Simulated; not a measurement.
# GdPdSn at 2 levels of theory: results, times and hardware

The system is a crystal of composition GdPdSn. A relaxation of cell and atoms at the r²SCAN level (12 atoms, 4×8×4 k mesh) took 8.9 min, on 8 threads of an Arm Neoverse V2.

Starting cell: 12 atoms, space group Pnma, edges of 7.278, 4.623 and 7.951 Å, angles of 90°, 22.30 Å³ per atom. Relaxations of cell and atoms, run with an electronic-structure code. Further output: populations. Settings: a 4×8×4 k mesh; spin-polarised. Hardware for each run: 8 threads of an Arm Neoverse V2.

| Method | Basis | Relaxed volume (Å³/atom) | Gap (eV) | Net moment (μB) | Wall time | Notes |
| --- | --- | --- | --- | --- | --- | --- |
| PBE | PAW, 420 eV | 22.87 | none | 28.42 | 5.2 min | also fields on a grid |
| r²SCAN | PAW, 500 eV | 22.47 | none | 28.87 | 8.9 min |  |

No ratio is drawn from the two times, since the runs differ in settings.

The r²SCAN run was launched with `dft run input.yaml --threads 8 --pin off --max-ram 14336MiB --backend cpu --events-out ev --progress --plain --runs-dir out`.

Times are wall-clock times, each measured once on a shared host, where other jobs can slow it. The times of the program are those of a development build of December 2026. Some runs may not have reached the lowest state. Results belong to these settings; their convergence is not shown here.
